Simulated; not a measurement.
# GaAlN2 at 3 levels of theory: results, times and hardware

The system is a periodic cell of composition GaAlN2. A relaxation of cell and atoms at the r²SCAN level (16 atoms, 4×4×4 k mesh) needed 24 s, on 8 threads of an Intel Xeon 6975P-C (Granite Rapids). Every run below took under a minute.

Starting cell: 16 atoms, space group P1, edges of 5.457, 5.981 and 6.301 Å, angles of 105.3°, 90° and 117.1°, 10.92 Å³ per atom. Relaxations of cell and atoms, run with an electronic-structure code. Settings: a 4×4×4 k mesh; no spin polarisation.

| Method | Basis | Relaxed volume (Å³/atom) | Gap (eV) | Wall time | Hardware |
| --- | --- | --- | --- | --- | --- |
| PBE | PAW (an earlier set), 420 eV | 11.19 | 2.80 | 35 s | 8 threads, Arm Neoverse V1 |
| PBEsol | PAW (an earlier set), 420 eV | 10.92 | 2.93 | 28 s | 8 threads, Arm Neoverse V1 |
| r²SCAN | PAW (an earlier set), 500 eV | 10.89 | 3.51 | 24 s | 8 threads, Intel Xeon 6975P-C (Granite Rapids) |

No ratio to PBE is drawn for r²SCAN, since the runs differ in hardware and settings.

The r²SCAN run was launched with `dft run input.yaml --threads 8 --pin off --max-ram 22528MiB --backend cpu --events-out ev --progress --plain --runs-dir out`.

Times are wall-clock times, each measured once on a host shared with other jobs, which makes it rough. The times of the program are those of a development build of December 2026. Gaps are read on the k mesh, which can miss the band edges. The results hold for the settings shown, and need not be converged.
